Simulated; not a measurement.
# ZnBSiNH5 at 4 levels of theory: results, times and hardware

ZnBSiNH5 has 9 atoms, and is taken here with a charge of +1 and with spin multiplicity 1. A run at the CCSD(T)/def2-SVP level (102 basis functions) needed 11 s, on 2 threads of an Arm Neoverse V2.

Neighbour distances include: Zn–Si 2.42 Å, Si–N 1.77 Å, B–N 1.40 Å, Si–H 1.48 Å. Single points, run with an electronic-structure code. Each run used 2 threads of an Arm Neoverse V2.
- PBE0 (def2-TZVPD, 213 functions; also forces): 9.9 s; energy −2150.83179 hartree, HOMO–LUMO gap 4.92 eV
- MP2 (def2-TZVPP, 238 functions; 12 frozen orbitals): 6.9 s; energy −2149.86411 hartree, correlation energy −1.24420 hartree
- CCSD(T) (def2-SVP, 102 functions; 12 frozen orbitals): 11 s; energy −2148.92344 hartree, correlation energy −0.74271 hartree

No ratio to PBE0/def2-TZVPD is drawn for MP2/def2-TZVPP or CCSD(T)/def2-SVP, since the runs differ in settings.

Another geometry was used too. Neighbour distances include: Zn–Si 2.45 Å, Si–N 1.73 Å, B–N 1.41 Å, Si–H 1.47 Å. Single point, run with an electronic-structure code. Settings: def2-SVP (102 functions); no search from other starts. r²SCAN-D4 took 2.5 s on 2 threads of an Arm Neoverse V2. Result: energy −2150.75539 hartree, HOMO–LUMO gap 3.57 eV.

The CCSD(T)/def2-SVP run was launched with `dft run input.yaml --threads 2 --pin off --max-ram 4350MiB --events-out events.jsonl --progress --plain --runs-dir runs`.

Each time is the wall time of a single run on a host shared with other jobs, which makes it rough. The program was a development build of December 2026, and later builds may differ in speed. Unless noted, its times include a search for a lower state from other starts. Results belong to these settings; their convergence is not shown here.
